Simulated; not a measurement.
# The cost of calculations on PaB3

The system is a crystal of composition PaB3. A relaxation at fixed volume at the r²SCAN-D3(BJ)-ATM+U level (8 atoms, 6×6×8 k mesh) finished in 25 s, on 8 threads of an Arm Neoverse V1, building on an earlier run. Every run below took under a minute.

Starting cell: 8 atoms, space group P6_3/mmc, edges of 5.415, 5.415 and 3.525 Å, angles of 90°, 90° and 120°, 11.19 Å³ per atom. Relaxations at fixed volume, run with an electronic-structure code. Further output: populations. Settings: a 6×6×8 k mesh; spin-polarised; started from an earlier run. Each run used 8 threads of an Arm Neoverse V1.
- PBEsol+U (plane waves to 420 eV with PAW; U = 3 eV on Pa): 11 s; no gap
- RPBE+U (plane waves to 420 eV with PAW; U = 3 eV on Pa): 11 s; no gap
- r²SCAN-D3(BJ)-ATM+U (plane waves to 500 eV with PAW; U = 1 eV on Pa): 25 s; no gap

No ratio to PBEsol+U is drawn for r²SCAN-D3(BJ)-ATM+U, since the runs differ in settings.

The r²SCAN-D3(BJ)-ATM+U run was launched with `dft run input.yaml --threads 8 --pin off --max-ram 12288MiB --backend cpu --events-out ev --progress --plain --runs-dir out`.

Each time is the wall time of a single run on a host shared with other jobs, which makes it rough. The times of the program are those of a development build of December 2026. Some runs may not have reached the lowest state. The results hold for the settings shown, and need not be converged.
